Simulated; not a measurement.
# What PBE and HSE06 cost for YCuGe

The system is a crystal of composition YCuGe. A run at the HSE06 level (3 atoms, 9×9×8 k mesh) needed 27 min, on 2 threads of an Arm Neoverse V1.

Cell: 3 atoms, space group P-6m2, edges of 4.081, 4.081 and 4.038 Å, angles of 90°, 90° and 120°, 19.42 Å³ per atom. Single points with forces and stress, run with an electronic-structure code. Settings: no spin polarisation.

| Method | Basis | k mesh | Gap (eV) | Pressure (GPa) | Wall time | Hardware | Notes |
| --- | --- | --- | --- | --- | --- | --- | --- |
| LDA | PAW, 420 eV | 9×9×8 | none | −5.3 | 28 s | 1 thread, Arm Neoverse V2 | also Bader charges and fields on a grid |
| PBE | PAW, 420 eV | 6×6×4 | none | 1.9 | 3.9 s | 1 thread, Arm Neoverse V1 |  |
| r²SCAN | PAW, 500 eV | 9×9×8 | none | 0.2 | 47 s | 1 thread, Arm Neoverse V2 | also Bader charges and fields on a grid |

No ratio to PBE is drawn for r²SCAN, since the runs differ in hardware and settings.

Another cell: 3 atoms, space group P-6m2, edges of 4.194, 4.194 and 3.819 Å, angles of 90°, 90° and 120°, 19.39 Å³ per atom. Single point with forces, stress, bands on a path, DOS, populations and fields on a grid, computed with an electronic-structure code. Settings: plane waves to 420 eV with PAW; a 9×9×8 k mesh; no spin polarisation. HSE06 took 27 min on 2 threads of an Arm Neoverse V1. Result: no gap, pressure −0.4 GPa.

The HSE06 run was launched with `dft run input.yaml --threads 2 --pin off --max-ram 5120MiB --backend cpu --events-out ev --progress --plain --runs-dir out`.

Each time is the wall time of a single run on a shared host, where other jobs can slow it. The program was a development build of December 2026, and later builds may differ in speed. Results belong to these settings; their convergence is not shown here.
